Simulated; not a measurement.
# How long does r²SCAN take for K3Hf4P?

The system is a crystal of composition K3Hf4P. A run at the r²SCAN level (8 atoms, 6×6×4 k mesh) needed 3.8 min, on 1 thread of an Arm Neoverse V2.

Cell: 8 atoms, space group P4mm, edges of 5.678, 5.678 and 10.973 Å, angles of 90°, 44.22 Å³ per atom. Single points with forces and stress, run with an electronic-structure code. Settings: no spin polarisation. Hardware for each run: 1 thread of an Arm Neoverse V2.
- PBE (plane waves to 420 eV with PAW; 4×4×2 mesh): 28 s; no gap, pressure 0.0 GPa, largest force 0.017 eV/Å
- r²SCAN (plane waves to 500 eV with PAW; 6×6×4 mesh): 3.8 min; no gap, pressure −0.5 GPa, largest force 0.113 eV/Å

No ratio is drawn from the two times, since the runs differ in settings.

The r²SCAN run was launched with `dft run input.yaml --threads 1 --pin off --max-ram 2560MiB --backend cpu --events-out ev --progress --plain --runs-dir out`.

Each time is the wall time of a single run on a host shared with other jobs, which makes it rough. The program was a development build of December 2026, and later builds may differ in speed. The results hold for the settings shown, and need not be converged.
